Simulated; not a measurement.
# What PBE and CCSD(T) cost for SnCl2

SnCl2 has 3 atoms, and is taken here with a charge of −1 and with spin multiplicity 2. A run at the CCSD(T)/def2-TZVPD level (148 basis functions) finished in 39 s, on 4 threads of an Arm Neoverse N1, building on an earlier run. Every run below took under a minute.

Neighbour distances: Sn–Cl 2.52 Å. Single points, run with an electronic-structure code. Settings: def2-TZVPP (134 functions); unrestricted; core potential. Each one ran with 1 thread of an Arm Neoverse V1.

| Method | Energy (hartree) | Correlation energy (hartree) | Wall time | Notes |
| --- | --- | --- | --- | --- |
| PBE | −1134.52376 | – | 4.2 s |  |
| SVWN5 | −1131.61151 | – | 2.2 s |  |
| r²SCAN | −1134.92266 | – | 11 s |  |
| HF | −1132.54173 | – | 4.8 s |  |
| B3LYP | −1135.00673 | – | 6.6 s |  |
| PBE0-D4 | −1134.60703 | – | 6.3 s |  |
| ωB97M-V | −1134.80847 | – | 28 s |  |
| B2PLYP | −1134.43208 | – | 9.6 s | 14 frozen orbitals |
| MP2 | −1133.22009 | −0.67835 | 4.5 s | 14 frozen orbitals |
| RPA@PBE | −1133.53341 | −1.03422 | 9.0 s | 14 frozen orbitals |

No ratio to PBE is drawn for the higher levels, because of searches for a lower state.

Another geometry was used too. Neighbour distances: Sn–Cl 2.39 Å. Single points, computed with an electronic-structure code. Settings: def2-TZVPD (148 functions); unrestricted; no search from other starts; core potential; started from an earlier run. Hardware for each run: 4 threads of an Arm Neoverse N1.

| Method | Energy (hartree) | Correlation energy (hartree) | Wall time | Notes |
| --- | --- | --- | --- | --- |
| PBE-D4 | −1134.52806 | – | 2.9 s |  |
| CCSD(T) | −1133.27228 | −0.73231 | 39 s | 14 frozen orbitals |

No ratio is drawn from the two times, since the runs differ in settings. The highest filled level lies above zero in at least one run, where the extra charge is then held only by the finite basis.

The CCSD(T)/def2-TZVPD run was launched with `dft run in.yaml --threads 4 --pin off --events-out ev --progress --plain --max-ram 3916MiB`.

Each time is the wall time of a single run on a host shared with other jobs, which makes it rough. The times of the program are those of a development build of December 2026. Unless noted, its times include a search for a lower state from other starts. Results belong to these settings; their convergence is not shown here.
